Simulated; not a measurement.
# What PBE and CCSD(T) cost for AsO

AsO has 2 atoms, and is taken here with a charge of +1 and with spin multiplicity 1. A run at the CCSD(T)/def2-QZVPP level (146 basis functions) took 11 s, on 1 thread of an Arm Neoverse V2.

Neighbour distances: As–O 1.56 Å. The geometry need not be a minimum. Single points, computed with an electronic-structure code. Each one ran with 1 thread of an Arm Neoverse V2.

| Method | Basis | Energy (hartree) | Correlation energy (hartree) | Wall time | Notes |
| --- | --- | --- | --- | --- | --- |
| BLYP | def2-QZVPP (146 functions) | −2310.90137 | – | 3.5 s | unrestricted |
| PBE | def2-QZVPP (146 functions) | −2310.43452 | – | 3.0 s | unrestricted |
| B97M-V | def2-QZVPP (146 functions) | −2310.39333 | – | 9.5 s | unrestricted |
| r²SCAN | def2-QZVPP (146 functions) | −2310.78404 | – | 7.0 s | unrestricted |
| HF | def2-QZVPP (146 functions) | −2308.80341 | – | 24 s | unrestricted |
| B3LYP | def2-QZVPP (146 functions) | −2310.87412 | – | 4.7 s | unrestricted |
| PBE0 | def2-QZVPP (146 functions) | −2310.47564 | – | 4.3 s | unrestricted |
| ωB97M-V | def2-QZVPP (146 functions) | −2310.69247 | – | 12 s | unrestricted |
| B2PLYP | def2-QZVPP (146 functions) | −2310.39491 | – | 13 s | 15 frozen orbitals; unrestricted |
| MP2 | cc-pVDZ (41 functions) | −2308.99094 | −0.30543 | 2.5 s | no frozen orbitals; unrestricted; also forces |
| RPA@PBE | cc-pVDZ (41 functions) | −2309.09543 | −0.44184 | 1.2 s | 15 frozen orbitals; unrestricted |
| SC-NEVPT2(2,2) | cc-pVDZ (41 functions) | −2308.97661 | – | 1.2 s | frozen core |
| CCSD(T) | def2-QZVPP (146 functions) | −2309.20064 | −0.39866 | 11 s | 15 frozen orbitals |
| CCSDT(Q) | cc-pVDZ (41 functions) | −2309.00105 | −0.31745 | 2.1 s | 15 frozen orbitals |
| CCSDTQ | cc-pVDZ (41 functions) | −2309.00045 | −0.31685 | 41 s | 15 frozen orbitals |

With matching settings and hardware, CCSDTQ/cc-pVDZ took about 35 times as long as SC-NEVPT2(2,2)/cc-pVDZ. No ratio to SC-NEVPT2(2,2)/cc-pVDZ is drawn for CCSD(T)/def2-QZVPP, since the runs differ in settings. ⟨S²⟩ of the unrestricted determinant reaches 0.32, against 0.00 for a pure spin state.

The CCSD(T)/def2-QZVPP run was launched with `dft run in.yaml --threads 1 --pin off --events-out ev --progress --plain --max-ram 2393MiB`.

Each time is the wall time of a single run on a host shared with other jobs, which makes it rough. The times of the program are those of a development build of December 2026. Unless noted, its times include a search for a lower state from other starts. Results belong to these settings; their convergence is not shown here.
